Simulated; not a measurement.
# The cost of calculations on C14H30

C14H30 has 44 atoms, and is taken here with a charge of +1 and with spin multiplicity 2. A run at the PBE0-D4/def2-TZVP level (614 basis functions) took 15 s, on one NVIDIA H100 GPU and 2 threads of an AMD EPYC 7R13 (Zen 3).

Neighbour distances: C–C 1.53 to 1.54 Å, C–H 1.11 Å. Single points, computed with an electronic-structure code. Settings: def2-TZVP (614 functions); unrestricted; no search from other starts; density fitting. Each run used one NVIDIA H100 GPU and 2 threads of an AMD EPYC 7R13 (Zen 3).

| Method | Energy (hartree) | Wall time | Notes |
| --- | --- | --- | --- |
| PBE-D4 | −550.67196 | 19 s | started from an earlier run |
| BHLYP-D4 | −551.05156 | 17 s | started from an earlier run |
| PBE0-D4 | −550.74922 | 15 s |  |

No ratio to PBE-D4 is drawn for BHLYP-D4 or PBE0-D4, because of different settings or a start from an earlier run.

The PBE0-D4 run was launched with `dft run in.yaml --threads 2 --pin off --events-out ev --progress --plain --max-ram 32768MiB --backend cuda --devices 0, --max-vram 18GiB`.

Each time is the wall time of a single run on a host shared with other jobs, which makes it rough. Other jobs may have used the GPU too. The program was a development build of December 2026, and later builds may differ in speed. The results hold for the settings shown, and need not be converged.
